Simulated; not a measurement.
# How long does CCSD(T) take for C2H8FSi2?

C2H8FSi2 (SMILES C[SiH2][Si+](C)F) has 13 atoms, and is taken here with a charge of +1 and with spin multiplicity 1. A run at the CCSD(T)/def2-SVP level (118 basis functions) needed 14 s, on 2 threads of an Arm Neoverse V1. Every run below took under a minute.

Neighbour distances include: Si–Si 2.39 Å, Si–F 1.60 Å, Si–C 1.83 to 1.86 Å, Si–H 1.49 Å. Single points, computed with an electronic-structure code. Hardware for each run: 2 threads of an Arm Neoverse V1.

| Method | Basis | Energy (hartree) | Correlation energy (hartree) | HOMO–LUMO gap (eV) | Wall time | Notes |
| --- | --- | --- | --- | --- | --- | --- |
| PBE0 | def2-SVPD (175 functions) | −758.89109 | – | 5.75 | 6.9 s | also forces |
| MP2 | def2-TZVPP (289 functions) | −758.42906 | −0.82066 | – | 8.4 s | 13 frozen orbitals |
| CCSD(T) | def2-SVP (118 functions) | −757.90708 | −0.73028 | – | 14 s | 13 frozen orbitals |

No ratio to PBE0/def2-SVPD is drawn for MP2/def2-TZVPP or CCSD(T)/def2-SVP, since the runs differ in settings.

Another geometry was used too. Neighbour distances include: Si–Si 2.39 Å, Si–F 1.60 Å, Si–C 1.88 to 1.90 Å, Si–H 1.47 Å. Single point, run with an electronic-structure code. Settings: def2-SVP (118 functions); no search from other starts. r²SCAN-D4 took 2.3 s on 2 threads of an Arm Neoverse V1. Result: energy −759.15798 hartree.

The CCSD(T)/def2-SVP run was launched with `dft run input.yaml --threads 2 --pin off --max-ram 4350MiB --events-out events.jsonl --progress --plain --runs-dir runs`.

Each time is the wall time of a single run on a host shared with other jobs, which makes it rough. The program was a development build of December 2026, and later builds may differ in speed. Unless noted, its times include a search for a lower state from other starts. The results hold for the settings shown, and need not be converged.
